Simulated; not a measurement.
# How long does CCSD(T) take for C3H5S?

C3H5S has 9 atoms, and is taken here with a charge of +1 and with spin multiplicity 1. A run at the CCSD(T)/def2-TZVPP level (205 basis functions) took 59 s, on 2 threads of an Intel Xeon Platinum 8375C (Ice Lake). Every run below took under a minute.

Neighbour distances: C–S 1.60 to 1.73 Å, C–C 1.33 Å, C–H 1.08 to 1.09 Å. Single points, run with an electronic-structure code. Settings: def2-TZVPP (205 functions). Each one ran with 2 threads of an Intel Xeon Platinum 8375C (Ice Lake).
- PBE-D4: 1.8 s; energy −514.91825 hartree
- r²SCAN-D4: 3.4 s; energy −515.14178 hartree
- B3LYP-D4: 2.5 s; energy −515.27303 hartree
- PBE0-D4: 2.4 s; energy −514.95832 hartree, HOMO–LUMO gap 4.89 eV
- ωB97M-V: 6.5 s; energy −515.15634 hartree
- CCSD(T) (8 frozen orbitals): 59 s; energy −514.50537 hartree, correlation energy −0.71590 hartree

On like hardware and at like settings, r²SCAN-D4 took about 1.9 times as long as PBE-D4, ωB97M-V about 3.7 times and CCSD(T) about 33 times.

The CCSD(T) run was launched with `dft run in.yaml --threads 2 --pin off --events-out ev --progress --plain --max-ram 4352MiB`.

Each time is the wall time of a single run on a shared host, where other jobs can slow it. The program was a development build of December 2026, and later builds may differ in speed. Unless noted, its times include a search for a lower state from other starts. Results belong to these settings; their convergence is not shown here.
